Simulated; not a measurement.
# What HF and r²SCAN cost for CCl2Sn

CCl2Sn has 4 atoms, and is taken here as neutral and with spin multiplicity 1. A run at the r²SCAN-D4/def2-SVP level (76 basis functions) needed 6.7 s, on 2 threads of an Intel Xeon at 2.5 GHz (Skylake/Cascade Lake). Every run below took under ten seconds.

Neighbour distances: Sn–Cl 2.55 Å, Sn–C 2.21 Å, C–Cl 1.87 to 1.88 Å. Single points, computed with an electronic-structure code. Hardware for each run: 2 threads of an Intel Xeon at 2.5 GHz (Skylake/Cascade Lake).

| Method | Basis | Energy (hartree) | Wall time | Notes |
| --- | --- | --- | --- | --- |
| r²SCAN-D4 | def2-SVP (76 functions) | −1172.38595 | 6.7 s | no search from other starts; core potential |
| HF | STO-3G (50 functions) | −6909.73259 | 4.3 s |  |

No ratio is drawn from the two times, since the runs differ in settings. A busy host probably lengthened the runs of r²SCAN-D4/def2-SVP and HF/STO-3G.

The r²SCAN-D4/def2-SVP run was launched with `dft run input.yaml --threads 2 --pin off --max-ram 4350MiB --events-out events.jsonl --progress --plain --runs-dir runs`.

Each time is the wall time of a single run on a host shared with other jobs, which makes it rough. The times of the program are those of a development build of December 2026. Unless noted, its times include a search for a lower state from other starts. The results hold for the settings shown, and need not be converged.
